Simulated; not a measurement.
How long does MP2 take for CAlBCl?

CAlBCl (SMILES [Cl][Al]1[B]=[C]1) has 4 atoms, and is taken here as neutral and with spin multiplicity 2. A run at the MP2/def2-TZVPP level (146 basis functions) needed 11 s, on 1 thread of an Arm Neoverse V1. Every run below took under a minute.

Neighbour distances: Al–Cl 2.08 Å, Al–C 1.82 Å, Al–B 2.15 Å, B–C 1.40 Å. Single points, run with an electronic-structure code. Settings: unrestricted. Each run used 1 thread of an Arm Neoverse V1.

Method   Basis                       Energy (hartree)  Correlation energy (hartree)  Dipole (D)  Wall time  Notes
PBE0     def2-TZVPD (163 functions)  −765.17915        –                             2.10        12 s       also forces
MP2      def2-TZVPP (146 functions)  −764.38483        −0.46223                      –           11 s       12 frozen orbitals
CCSD(T)  def2-SVP (64 functions)     −764.02520        −0.41724                      –           4.8 s      12 frozen orbitals

No ratio to PBE0/def2-TZVPD is drawn for MP2/def2-TZVPP or CCSD(T)/def2-SVP, since the runs differ in settings. ⟨S²⟩ of the unrestricted determinant reaches 0.95, against 0.75 for a pure spin state.

Another geometry was used too. Neighbour distances: Al–Cl 2.04 Å, Al–C 1.92 Å, Al–B 2.02 Å, B–C 1.40 Å. Single point, run with an electronic-structure code. Settings: def2-SVP (64 functions); unrestricted; no search from other starts. r²SCAN-D4 took 3.3 s on 1 thread of an Arm Neoverse V1. Result: energy −765.12361 hartree.

The MP2/def2-TZVPP run was launched with:
    dft run input.yaml --threads 1 --pin off --max-ram 2610MiB --events-out events.jsonl --progress --plain --runs-dir runs

Times are wall-clock times, each measured once on a shared host, where other jobs can slow it. The times of the program are those of a development build of December 2026. Unless noted, its times include a search for a lower state from other starts. Results belong to these settings; their convergence is not shown here.
